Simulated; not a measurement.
# The cost of calculations on C2H9GaS

C2H9GaS (SMILES C[S+](C)[GaH3-]) has 13 atoms, and is taken here as neutral and with spin multiplicity 1. A run at the CCSD(T)/def2-TZVPP level (278 basis functions) took 5.1 min, on 4 threads of an Arm Neoverse V1. Every run below took under ten minutes.

Neighbour distances: Ga–S 2.48 Å, C–S 1.79 Å, Ga–H 1.58 to 1.59 Å, C–H 1.09 Å. Single points, run with an electronic-structure code. Each run used 4 threads of an Arm Neoverse V1.

| Method | Basis | Energy (hartree) | Correlation energy (hartree) | HOMO–LUMO gap (eV) | Dipole (D) | Wall time | Notes |
| --- | --- | --- | --- | --- | --- | --- | --- |
| LDA | def2-TZVPP (278 functions) | −2399.50180 | – | 5.53 | – | 1.7 s |  |
| BLYP-D4 | def2-TZVPP (278 functions) | −2404.72977 | – | 5.62 | – | 2.8 s |  |
| B97M-V | def2-TZVPP (278 functions) | −2404.24404 | – | 6.24 | – | 14 s |  |
| r²SCAN-D4 | def2-TZVPP (278 functions) | −2404.61752 | – | 6.21 | 4.52 | 6.5 s | also forces |
| HSE06-D4 | def2-TZVPP (278 functions) | −2404.20214 | – | 7.05 | – | 4.8 s |  |
| PBE0-D4 | def2-TZVPP (278 functions) | −2404.21677 | – | 7.83 | – | 4.5 s |  |
| ωB97X-V | def2-TZVPP (278 functions) | −2404.44675 | – | 12.20 | – | 11 s |  |
| PBE-QIDH | def2-TZVPP (278 functions) | −2403.77723 | – | – | – | 8.0 s | 16 frozen orbitals |
| MP2 | def2-QZVPP (543 functions) | −2402.92073 | −1.08431 | – | – | 38 s | 16 frozen orbitals |
| RPA@PBE | def2-TZVPP (278 functions) | −2403.07219 | −1.35930 | – | – | 7.5 s | 16 frozen orbitals |
| CCSD(T) | def2-TZVPP (278 functions) | −2402.66349 | −0.88308 | – | – | 5.1 min | 16 frozen orbitals |

At the same numerical settings on the same kind of machine, PBE-QIDH/def2-TZVPP took about 4.7 times as long as LDA/def2-TZVPP, RPA@PBE/def2-TZVPP about 4.4 times and CCSD(T)/def2-TZVPP about 180 times. No ratio to LDA/def2-TZVPP is drawn for r²SCAN-D4/def2-TZVPP or MP2/def2-QZVPP, since the runs differ in settings.

The CCSD(T)/def2-TZVPP run was launched with `dft run in.yaml --threads 4 --pin off --events-out ev --progress --plain --max-ram 10444MiB`.

Each time is the wall time of a single run on a host shared with other jobs, which makes it rough. The program was a development build of December 2026, and later builds may differ in speed. Unless noted, its times include a search for a lower state from other starts. The results hold for the settings shown, and need not be converged.
